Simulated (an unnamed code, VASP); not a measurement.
# The cost of calculations on CaBrCl

The system is a slab of composition CaBrCl. A run at the HSE06 level (3 atoms, 6×6×1 k mesh) took 2.2 min in the unnamed code, on 4 threads of an AMD EPYC 7R43 (Zen 3).

Cell: 3 atoms, edges of 4.174, 4.174 and 30.430 Å, angles of 90°, 90° and 120°. Single points with forces, stress and bands on a path, computed with the unnamed code. Settings: no spin polarisation. Each run used 4 threads of an AMD EPYC 7R43 (Zen 3).

| Method | Basis | k mesh | Gap (eV) | Largest force (eV/Å) | Wall time | Notes |
| --- | --- | --- | --- | --- | --- | --- |
| PBE | PAW, 420 eV | 12×12×1 | 5.21 | 0.090 | 8.4 s |  |
| r²SCAN | PAW, 500 eV | 12×12×1 | 5.77 | 0.001 | 17 s | also fields on a grid |
| HSE06 | PAW, 420 eV | 6×6×1 | 6.64 | 0.012 | 2.2 min | also fields on a grid |
| PBE0 | PAW, 420 eV | 6×6×1 | 7.39 | 0.010 | 2.3 min |  |

No ratio to PBE is drawn for r²SCAN, HSE06 or PBE0, since the runs differ in settings.

The cell is the same as above. Single points with forces and stress, computed with VASP 6.6.1. Settings: no spin polarisation.

| Method | Basis | k mesh | Gap (eV) | Largest force (eV/Å) |
| --- | --- | --- | --- | --- |
| PBE | PAW (Br, Ca_sv, Cl), 400 eV | 12×12×1 | 5.21 | 0.107 |
| r²SCAN | PAW (Br, Ca_sv, Cl), 440 eV | 6×6×1 | 5.79 | 0.027 |
| r²SCANh | PAW (Br, Ca_sv, Cl), 440 eV | 6×6×1 | 6.58 | 0.016 |

The starting cell is the same as above. Relaxation of the atoms and part of the cell, computed with the unnamed code. Settings: plane waves to 420 eV with PAW; a 6×6×1 k mesh; no spin polarisation. HSE06 took 7.9 min on 4 threads of an AMD EPYC 7R43 (Zen 3). Result: gap 6.68 eV.

Another structure of this composition, at the start: 3 atoms, edges of 4.022, 4.022 and 30.924 Å, angles of 90°, 90° and 120°. Relaxations of the atoms and part of the cell, run with the unnamed code. Settings: a 6×6×1 k mesh; no spin polarisation. Each run used 4 threads of an Intel Xeon at 2.5 GHz (Skylake/Cascade Lake).

| Method | Basis | Gap (eV) | Wall time | Notes |
| --- | --- | --- | --- | --- |
| LDA | PAW, 420 eV | 3.94 | 20 s |  |
| r²SCAN | PAW, 500 eV | 4.70 | 61 s | also fields on a grid |

No cost ratio is given, since the runs differ in settings.

The HSE06 (single point) run was launched with `dft run input.yaml --threads 4 --pin off --max-ram 5529MiB --backend cpu --events-out ev --progress --plain --runs-dir out`.

Times are wall-clock times, each measured once on a shared host, where other jobs can slow it. The times of the unnamed code are those of a development build of December 2026. Gaps lie between the cell's highest filled and lowest empty level on the k mesh. The results hold for the settings shown, and need not be converged.
